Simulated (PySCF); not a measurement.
# How long does PBE0 take for C7H10O?

C7H10O (SMILES COC1C=CC2CC21) has 18 atoms, and is taken here as neutral and with spin multiplicity 1. An NMR calculation at the PBE0/pcSseg-1 level (186 basis functions) took 25 s in PySCF, on 1 thread of an Arm Neoverse V2. Every run below took under a minute.

Neighbour distances: C–O 1.40 to 1.42 Å, C–C 1.33 to 1.53 Å, C–H 1.07 to 1.10 Å. NMR calculations with field gradients, computed with PySCF 2.14.0 (with in-house routines). Settings: density fitting.

| Method | Basis | Mean C shielding (ppm) | Mean H shielding (ppm) | HOMO–LUMO gap (eV) | Wall time | Hardware | Notes |
| --- | --- | --- | --- | --- | --- | --- | --- |
| CAM-B3LYP | 3-21G (92 functions) | 144.0 | 29.93 | 10.02 | 11 s | 1 thread, Intel Xeon 6975P-C (Granite Rapids) | continuum solvent, chloroform |
| PBE0 | pcSseg-1 (186 functions) | 113.8 | 28.57 | 7.22 | 25 s | 1 thread, Arm Neoverse V2 |  |

No ratio is drawn from the two times, since the runs differ in hardware and settings.

Each time is the wall time of a single run on a shared host, where other jobs can slow it. The results hold for the settings shown, and need not be converged.
